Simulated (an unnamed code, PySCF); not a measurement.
# Timings for Si2H6O3: BLYP, CCSD(T) and more

Si2H6O3 (SMILES O[SiH2]O[SiH2]O) has 11 atoms, and is taken here as neutral and with spin multiplicity 1. A run at the CCSD(T)/def2-TZVPP level (261 basis functions) took 1.8 min in the unnamed code, on 4 threads of an Intel Xeon Platinum 8259CL (Cascade Lake).

Neighbour distances: Si–O 1.63 to 1.64 Å, Si–H 1.48 to 1.49 Å, O–H 0.96 Å. Single points, run with the unnamed code. Hardware for each run: 4 threads of an Intel Xeon Platinum 8259CL (Cascade Lake).

| Method | Basis | Energy (hartree) | Correlation energy (hartree) | HOMO–LUMO gap (eV) | Dipole (D) | Wall time | Notes |
| --- | --- | --- | --- | --- | --- | --- | --- |
| BLYP-D4 | def2-TZVPP (261 functions) | −808.55326 | – | 6.47 | – | 2.5 s |  |
| revPBE-D4 | def2-TZVPP (261 functions) | −808.39539 | – | 6.59 | – | 2.2 s |  |
| B97M-V | def2-TZVPP (261 functions) | −808.36658 | – | 7.14 | – | 6.5 s |  |
| r²SCAN-D4 | def2-TZVPP (261 functions) | −808.42472 | – | 7.42 | 1.08 | 4.4 s | also forces |
| HSE06-D4 | def2-TZVPP (261 functions) | −808.07585 | – | 8.05 | – | 3.6 s |  |
| LC-ωPBE | def2-TZVPP (261 functions) | −808.27386 | – | 13.73 | – | 2.8 s |  |
| PBE0-D4 | def2-TZVPP (261 functions) | −808.09979 | – | 8.82 | – | 3.6 s |  |
| PBE-QIDH | def2-TZVPP (261 functions) | −807.90401 | – | – | – | 6.0 s | 13 frozen orbitals |
| MP2 | def2-QZVPP (491 functions) | −807.35816 | −1.03720 | – | – | 21 s | 13 frozen orbitals |
| RPA@PBE | def2-TZVPP (261 functions) | −807.76471 | −1.54457 | – | – | 4.8 s | 13 frozen orbitals |
| CCSD(T) | def2-TZVPP (261 functions) | −807.31595 | −1.02575 | – | – | 1.8 min | 13 frozen orbitals |

On like hardware and at like settings, PBE-QIDH/def2-TZVPP took about 2.4 times as long as BLYP-D4/def2-TZVPP, RPA@PBE/def2-TZVPP about 1.9 times and CCSD(T)/def2-TZVPP about 43 times. No ratio to BLYP-D4/def2-TZVPP is drawn for r²SCAN-D4/def2-TZVPP or MP2/def2-QZVPP, since the runs differ in settings.

Another geometry was used too. Neighbour distances: Si–O 1.62 Å, Si–H 1.45 to 1.46 Å, O–H 0.95 Å. NMR calculations, computed with PySCF 2.14.0 (with in-house routines). Settings: pcSseg-1 (129 functions); density fitting. Each one ran with 1 thread of an Intel Xeon at 2.8 GHz.

| Method | Mean H shielding (ppm) | HOMO–LUMO gap (eV) |
| --- | --- | --- |
| revPBE | 27.68 | 6.97 |
| PBE0 | 27.72 | 9.30 |

The CCSD(T)/def2-TZVPP run was launched with `dft run in.yaml --threads 4 --pin off --events-out ev --progress --plain --max-ram 10444MiB`.

Each time is the wall time of a single run on a host shared with other jobs, which makes it rough. The unnamed code was a development build of December 2026, and later builds may differ in speed. Unless noted, its times include a search for a lower state from other starts. The results hold for the settings shown, and need not be converged.
